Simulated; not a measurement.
# How long does CCSD(T) take for C2H3N?

C2H3N has 6 atoms, and is taken here as neutral and with spin multiplicity 1. A run at the CCSD(T)/def2-TZVPP level (135 basis functions) needed 8.0 s, on 2 threads of an AMD EPYC 7B13 (Zen 3). Every run below took under ten seconds.

Neighbour distances: C–N 1.30 Å, C–C 1.38 Å, N–H 1.03 Å, C–H 1.09 to 1.10 Å. Single points, run with an electronic-structure code. Settings: def2-TZVPP (135 functions). Hardware for each run: 2 threads of an AMD EPYC 7B13 (Zen 3).
- PBE-D4: 0.75 s; energy −132.48852 hartree
- r²SCAN-D4: 1.4 s; energy −132.57026 hartree
- B3LYP-D4: 0.90 s; energy −132.65848 hartree
- PBE0-D4: 0.95 s; energy −132.48659 hartree, HOMO–LUMO gap 4.28 eV
- ωB97M-V: 2.8 s; energy −132.59228 hartree
- CCSD(T) (3 frozen orbitals): 8.0 s; energy −132.36897 hartree, correlation energy −0.55763 hartree

With matching settings and hardware, ωB97M-V took about 2.0 times as long as r²SCAN-D4, and CCSD(T) about 5.9 times. No ratio to r²SCAN-D4 is drawn for B3LYP-D4 or PBE0-D4, because of a very short run.

The CCSD(T) run was launched with `dft run in.yaml --threads 2 --pin off --events-out ev --progress --plain --max-ram 4352MiB`.

Each time is the wall time of a single run on a shared host, where other jobs can slow it. The times of the program are those of a development build of December 2026. Unless noted, its times include a search for a lower state from other starts. The results hold for the settings shown, and need not be converged.
